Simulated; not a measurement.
# What PBE and HSE06 cost for LiYSe2

The system is a crystal of composition LiYSe2. A run at the HSE06 level (8 atoms, 4×4×4 k mesh) finished in 3.6 min, on 4 threads of an Arm Neoverse V1. Every run below took under five minutes.

Cell: 8 atoms, space group I4_1/amd, edges of 7.053 Å, angles of 132.5°, 132.5° and 69.4°, 23.36 Å³ per atom. Single points with forces, stress and bands on a path, run with an electronic-structure code. Settings: no spin polarisation. Each run used 4 threads of an Arm Neoverse V1.
- PBE (plane waves to 420 eV with PAW; 6×6×6 mesh): 9.7 s; gap 1.58 eV, pressure 0.3 GPa, largest force 0.043 eV/Å
- r²SCAN (plane waves to 500 eV with PAW; 6×6×6 mesh): 14 s; gap 2.01 eV, pressure 0.0 GPa, largest force 0.001 eV/Å
- HSE06 (plane waves to 420 eV with PAW; 4×4×4 mesh; also fields on a grid): 3.6 min; gap 2.41 eV, pressure −0.4 GPa, largest force 0.018 eV/Å
- PBE0 (plane waves to 420 eV with PAW; 4×4×4 mesh): 3.6 min; gap 3.07 eV, pressure −0.4 GPa, largest force 0.017 eV/Å

No ratio to PBE is drawn for r²SCAN, HSE06 or PBE0, since the runs differ in settings.

Starting cell: 8 atoms, space group I4_1/amd, edges of 7.058 Å, angles of 132.5°, 132.5° and 69.5°, 23.46 Å³ per atom. Relaxation of cell and atoms, run with an electronic-structure code. Settings: plane waves to 500 eV with PAW; a 6×6×6 k mesh; no spin polarisation. r²SCAN took 39 s on 4 threads of an Arm Neoverse V1. Result: relaxed volume 23.36 Å³/atom, gap 2.01 eV.

The HSE06 run was launched with `dft run input.yaml --threads 4 --pin off --max-ram 5529MiB --backend cpu --events-out ev --progress --plain --runs-dir out`.

Each time is the wall time of a single run on a host shared with other jobs, which makes it rough. The times of the program are those of a development build of December 2026. Gaps are read on the k mesh, which can miss the band edges. Results belong to these settings; their convergence is not shown here.
